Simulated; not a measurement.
# Timings for CuCl4: PBE, CCSD(T) and more

CuCl4 has 5 atoms, and is taken here with a charge of −1 and with spin multiplicity 3, which need not be its ground state. A run at the CCSD(T)/def2-SVPD level (142 basis functions) needed 56 s, on 4 threads of an Intel Xeon Platinum 8488C (Sapphire Rapids), building on an earlier run. Every run below took under a minute.

Neighbour distances: Cu–Cl 2.27 Å. Single points, computed with an electronic-structure code. Settings: unrestricted; no search from other starts. Each run used 4 threads of an Intel Xeon Platinum 8488C (Sapphire Rapids).

| Method | Basis | Energy (hartree) | Correlation energy (hartree) | Wall time | Notes |
| --- | --- | --- | --- | --- | --- |
| BLYP-D4 | def2-TZVPD (232 functions) | −3481.69378 | – | 4.0 s | started from an earlier run |
| PBE-D4 | def2-TZVPD (232 functions) | −3480.60317 | – | 3.9 s | started from an earlier run |
| r²SCAN-D4 | def2-TZVPD (232 functions) | −3481.46084 | – | 9.0 s | started from an earlier run |
| HF | STO-3G (54 functions) | −3439.08144 | – | 0.55 s |  |
| B3LYP-D4 | def2-TZVPD (232 functions) | −3481.69483 | – | 10 s | started from an earlier run |
| PBE0-D4 | def2-TZVPD (232 functions) | −3480.72313 | – | 13 s | started from an earlier run |
| r²SCANh-D4 | def2-TZVPD (232 functions) | −3481.42516 | – | 15 s | started from an earlier run |
| B2PLYP | def2-TZVPD (232 functions) | −3480.72727 | – | 19 s | 29 frozen orbitals; started from an earlier run |
| CCSD(T) | def2-SVPD (142 functions) | −3477.26725 | −0.92301 | 56 s | 29 frozen orbitals; started from an earlier run |

No ratio to PBE-D4/def2-TZVPD is drawn for the higher levels, because of different settings or a start from an earlier run. The T1 diagnostic reaches 0.071, so coupled cluster is less dependable here than usual.

The CCSD(T)/def2-SVPD run was launched with `dft run in.yaml --threads 4 --pin off --events-out ev --progress --plain --max-ram 3916MiB`.

Times are wall-clock times, each measured once on a host shared with other jobs, which makes it rough. The program was a development build of December 2026, and later builds may differ in speed. The results hold for the settings shown, and need not be converged.
